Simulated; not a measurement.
# CH3AlClF at 6 levels of theory: results, times and hardware

CH3AlClF has 7 atoms, and is taken here as neutral and with spin multiplicity 1. A run at the CCSD(T)/def2-TZVPP level (188 basis functions) took 58 s, on 2 threads of an Arm Neoverse V2. Every run below took under a minute.

Neighbour distances: Al–Cl 2.10 Å, Al–C 1.89 Å, C–F 1.35 Å, C–H 1.10 Å. No bond of normal length joins CHAlClF, H and H, which come within 0.78 Å. Single points, run with an electronic-structure code. Settings: def2-TZVPP (188 functions). Each run used 2 threads of an Arm Neoverse V2.

| Method | Energy (hartree) | Correlation energy (hartree) | HOMO–LUMO gap (eV) | Wall time | Notes |
| --- | --- | --- | --- | --- | --- |
| PBE-D4 | −841.94094 | – | – | 2.1 s |  |
| r²SCAN-D4 | −842.28308 | – | – | 4.5 s |  |
| B3LYP-D4 | −842.45336 | – | – | 2.6 s |  |
| PBE0-D4 | −841.99316 | – | 3.26 | 2.9 s |  |
| ωB97M-V | −842.31045 | – | – | 9.5 s |  |
| CCSD(T) | −841.24197 | −0.77755 | – | 58 s | 12 frozen orbitals |

On like hardware and at like settings, r²SCAN-D4 took about 2.1 times as long as PBE-D4, ωB97M-V about 4.5 times and CCSD(T) about 27 times.

The CCSD(T) run was launched with `dft run in.yaml --threads 2 --pin off --events-out ev --progress --plain --max-ram 4352MiB`.

Times are wall-clock times, each measured once on a host shared with other jobs, which makes it rough. The program was a development build of December 2026, and later builds may differ in speed. Unless noted, its times include a search for a lower state from other starts. Results belong to these settings; their convergence is not shown here.
